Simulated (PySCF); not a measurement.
# The cost of calculations on C9H14S2

C9H14S2 (SMILES CC=C(C)CC(=S)CC(C)=S) has 25 atoms, and is taken here as neutral and with spin multiplicity 1. An NMR calculation at the PBE0/pcSseg-1 level (271 basis functions) took 41 s in PySCF, on 2 threads of an Intel Xeon 6975P-C (Granite Rapids). Every run below took under a minute.

Neighbour distances: C–S 1.63 Å, C–C 1.34 to 1.52 Å, C–H 1.10 Å. NMR calculations, computed with PySCF 2.14.0 (with in-house routines). Settings: pcSseg-1 (271 functions); density fitting. Hardware for each run: 2 threads of an Intel Xeon 6975P-C (Granite Rapids).

| Method | Mean C shielding (ppm) | Mean H shielding (ppm) | HOMO–LUMO gap (eV) | Wall time | Notes |
| --- | --- | --- | --- | --- | --- |
| KT2 | 77.3 | 27.94 | 1.86 | 42 s |  |
| PBE0 | 70.9 | 28.06 | 3.78 | 41 s | also field gradients and a triplet excitation |

No cost ratio is given, since the runs differ in settings.

Times are wall-clock times, each measured once on a host shared with other jobs, which makes it rough. Results belong to these settings; their convergence is not shown here.
